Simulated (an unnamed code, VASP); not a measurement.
# The cost of calculations on KMgBr3

The system is a crystal of composition KMgBr3. A run at the HSE06 level (5 atoms, 4×4×4 k mesh) finished in 30 s in the unnamed code, on 4 threads of an Arm Neoverse V2.

Cell: 5 atoms, space group Pm-3m, edges of 5.303 Å, angles of 90°, 29.83 Å³ per atom. Single points with forces and stress, run with the unnamed code. Settings: no spin polarisation.

| Method | Basis | k mesh | Gap (eV) | Pressure (GPa) | Wall time | Hardware | Notes |
| --- | --- | --- | --- | --- | --- | --- | --- |
| PBE | PAW, 420 eV | 6×6×6 | 2.78 | 0.9 | 1.4 s | 4 threads, Arm Neoverse V2 | also bands on a path and fields on a grid |
| r²SCAN | PAW, 500 eV | 4×4×4 | 3.61 | 0.0 | 3.5 s | 2 threads, Arm Neoverse V1 |  |
| HSE06 | PAW, 420 eV | 4×4×4 | 3.97 | 0.3 | 30 s | 4 threads, Arm Neoverse V2 | also bands on a path |

No ratio to PBE is drawn for r²SCAN or HSE06, since the runs differ in hardware or settings.

The cell is the same as above. Single points, computed with VASP 6.6.1. Settings: plane waves to 520 eV with PAW (Br, K_sv, Mg); no spin polarisation.

| Method | k mesh | Gap (eV) | Pressure (GPa) | Hardware | Notes |
| --- | --- | --- | --- | --- | --- |
| PBE | 6×6×6 | 2.76 | 0.8 | 1 MPI rank, Intel Xeon 6975P-C (Granite Rapids) |  |
| r²SCAN | 6×6×6 | 3.57 | −0.1 | 1 MPI rank, Intel Xeon 6975P-C (Granite Rapids) | also fields on a grid |
| HSE06 | 4×4×4 | 3.92 | 0.2 | 1 MPI rank, Intel Xeon (Emerald Rapids) | PRECFOCK = Fast |

From PBE to r²SCAN the gap goes from 2.76 to 3.57 eV.

Starting cell: 5 atoms, space group Pm-3m, edges of 5.270 Å, angles of 90°, 29.28 Å³ per atom. Relaxation of cell and atoms, computed with the unnamed code. Further output: fields on a grid. Settings: plane waves to 500 eV with PAW; a 4×4×4 k mesh; no spin polarisation. r²SCAN+rVV10 took 15 s on 2 threads of an AMD EPYC 7R13 (Zen 3). Result: relaxed volume 29.23 Å³/atom, gap 3.66 eV.

The HSE06 (unnamed code) run was launched with `dft run input.yaml --threads 4 --pin off --max-ram 4608MiB --backend cpu --events-out ev --progress --plain --runs-dir out`.

Times are wall-clock times, each measured once on a host shared with other jobs, which makes it rough. The unnamed code was a development build of December 2026, and later builds may differ in speed. Gaps are read on the k mesh, which can miss the band edges. Results belong to these settings; their convergence is not shown here.
